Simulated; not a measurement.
# What PBE and PBE0 cost for CH5AlClNOSi

CH5AlClNOSi (SMILES [AlH2][O]C(Cl)=N[SiH3]) has 11 atoms, and is taken here as neutral and with spin multiplicity 1. A geometry optimisation at the PBE0-D4/def2-TZVP level (234 basis functions) took 5.4 min, on 4 threads of an AMD EPYC 7B13 (Zen 3). Every run below took under ten minutes.

Neighbour distances at the start include: C–Cl 1.79 Å, Al–O 1.90 Å, Si–N 1.79 Å, C–O 1.41 Å. Geometry optimisations, run with an electronic-structure code.

| Method | Basis | Energy (hartree) | Dipole (D) | Wall time | Hardware |
| --- | --- | --- | --- | --- | --- |
| PBE-D4 | def2-SVP (121 functions) | −1162.14735 | 2.60 | 14 s | 4 threads, AMD EPYC 7B13 (Zen 3) |
| r²SCAN | 6-31G* (112 functions) | −1163.02276 | 3.00 | 35 s | 2 threads, Intel Xeon 6975P-C (Granite Rapids) |

No ratio is drawn from the two times, since the runs differ in hardware and settings.

Neighbour distances at the start include: C–Cl 1.80 Å, Al–O 1.77 Å, Si–N 1.76 Å, C–O 1.33 Å. Geometry optimisation, computed with an electronic-structure code. Settings: def2-TZVP (234 functions). PBE0-D4 took 5.4 min on 4 threads of an AMD EPYC 7B13 (Zen 3). Result: energy −1162.84018 hartree, dipole 5.33 D.

The PBE0-D4/def2-TZVP run was launched with `dft run in.yaml --threads 4 --pin off --events-out ev --progress --plain --max-ram 10444MiB`.

Times are wall-clock times, each measured once on a shared host, where other jobs can slow it. The times of the program are those of a development build of December 2026. Unless noted, its times include a search for a lower state from other starts. Results belong to these settings; their convergence is not shown here.
